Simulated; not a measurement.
# Timings for CH2ClF: HF and r²SCAN

CH2ClF (SMILES [CH][ClH+].[F-]) has 5 atoms, and is taken here as neutral and with spin multiplicity 1. A run at the r²SCAN-D4/def2-SVP level (56 basis functions) needed 3.6 s, on 1 thread of an AMD EPYC (Zen 3). Every run below took under ten seconds.

Neighbour distances: C–Cl 1.58 Å, Cl–H 1.31 Å, C–H 1.10 Å. No bond of normal length joins CH2Cl and F, which come within 2.01 Å. Single points, computed with an electronic-structure code. Each run used 1 thread of an AMD EPYC (Zen 3).

| Method | Basis | Energy (hartree) | Wall time | Notes |
| --- | --- | --- | --- | --- |
| r²SCAN-D4 | def2-SVP (56 functions) | −598.69851 | 3.6 s | no search from other starts |
| HF | STO-3G (21 functions) | −590.50813 | 0.44 s |  |

No cost ratio is given, since the runs differ in settings.

The r²SCAN-D4/def2-SVP run was launched with `dft run input.yaml --threads 1 --pin off --max-ram 2610MiB --events-out events.jsonl --progress --plain --runs-dir runs`.

Each time is the wall time of a single run on a host shared with other jobs, which makes it rough. The times of the program are those of a development build of December 2026. Unless noted, its times include a search for a lower state from other starts. The results hold for the settings shown, and need not be converged.
